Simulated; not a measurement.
# Timings for C3H5LiZn: HF and r²SCAN

C3H5LiZn has 10 atoms, and is taken here as neutral and with spin multiplicity 1. A run at the r²SCAN-D4/def2-SVP level (107 basis functions) needed 2.7 s, on 2 threads of an Arm Neoverse V1. Every run below took under ten seconds.

Neighbour distances: Li–Zn 2.53 Å, C–C 1.33 to 1.50 Å, Li–C 1.96 Å, C–H 1.09 to 1.10 Å. Single points, run with an electronic-structure code. Each run used 2 threads of an Arm Neoverse V1.

| Method | Basis | Energy (hartree) | Wall time | Notes |
| --- | --- | --- | --- | --- |
| r²SCAN-D4 | def2-SVP (107 functions) | −1903.73376 | 2.7 s | no search from other starts |
| HF | STO-3G (43 functions) | −1879.64815 | 1.1 s |  |

No ratio is drawn from the two times, since the runs differ in settings.

The r²SCAN-D4/def2-SVP run was launched with `dft run input.yaml --threads 2 --pin off --max-ram 4350MiB --events-out events.jsonl --progress --plain --runs-dir runs`.

Each time is the wall time of a single run on a host shared with other jobs, which makes it rough. The program was a development build of December 2026, and later builds may differ in speed. Unless noted, its times include a search for a lower state from other starts. The results hold for the settings shown, and need not be converged.
